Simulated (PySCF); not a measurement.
# What mPW1PW91 and PBE0 cost for C3H5FO2S

C3H5FO2S (SMILES C=C(F)S(C)(=O)=O) has 12 atoms, and is taken here as neutral and with spin multiplicity 1. A TDDFT calculation at the PBE0/def2-SVPD level (196 basis functions) needed 29 s in PySCF, on 1 thread of an Arm Neoverse V2. Every run below took under a minute.

Neighbour distances include: S–O 1.43 Å, C–S 1.81 to 1.82 Å, C–F 1.34 Å, C–C 1.31 Å. TDDFT calculations with polarisability, run with PySCF 2.14.0 (with in-house routines). Settings: def2-SVPD (196 functions); density fitting. Each one ran with 1 thread of an Arm Neoverse V2.

| Method | Lowest singlet excitation (eV) | HOMO–LUMO gap (eV) | Wall time | Notes |
| --- | --- | --- | --- | --- |
| PBE0 | 6.33 | 7.51 | 29 s | 6 singlets and 2 triplets; also fields on a grid |
| mPW1PW91 | 6.34 | 7.52 | 17 s | 1 singlet |

No cost ratio is given, since the runs differ in settings.

Times are wall-clock times, each measured once on a shared host, where other jobs can slow it. Results belong to these settings; their convergence is not shown here.
